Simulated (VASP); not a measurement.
# LaSi2S2: results and run times by method

The system is a crystal of composition LaSi2S2. A run at the r²SCAN level (5 atoms, 8×8×8 k mesh) finished in 8.5 min in VASP, with 1 MPI rank on an Intel Xeon Platinum 8375C (Ice Lake). Every run below took under ten minutes.

Cell: 5 atoms, space group I4/mmm, edges of 4.899, 4.899 and 5.295 Å, angles of 62.4°, 62.4° and 90°, 19.23 Å³ per atom. Single point with forces and stress, computed with VASP 6.6.1. Settings: plane waves to 500 eV with PAW (La, S, Si); a 7×7×7 k mesh; no spin polarisation. PBE took 48 s with 1 MPI rank on an Intel Xeon Platinum 8488C (Sapphire Rapids). Result: no gap, pressure 4.9 GPa, largest force 0.014 eV/Å.

Another cell: 5 atoms, space group I4/mmm, edges of 4.382, 4.382 and 6.250 Å, angles of 69.5°, 69.5° and 90°, 20.85 Å³ per atom. Single point with forces and stress, run with VASP 6.6.1. Settings: plane waves to 550 eV with PAW (La, S, Si); an 8×8×8 k mesh; no spin polarisation. r²SCAN took 8.5 min with 1 MPI rank on an Intel Xeon Platinum 8375C (Ice Lake). Result: no gap, pressure −3.7 GPa, largest force 0.226 eV/Å.

The time of r²SCAN includes a first step with PBE, which took 2.3 min.

Each step of the r²SCAN run was launched with `mpirun -np 1 vasp_std > vasp.out`.

Times are wall-clock times, each measured once on a shared host, where other jobs can slow it. The results hold for the settings shown, and need not be converged.
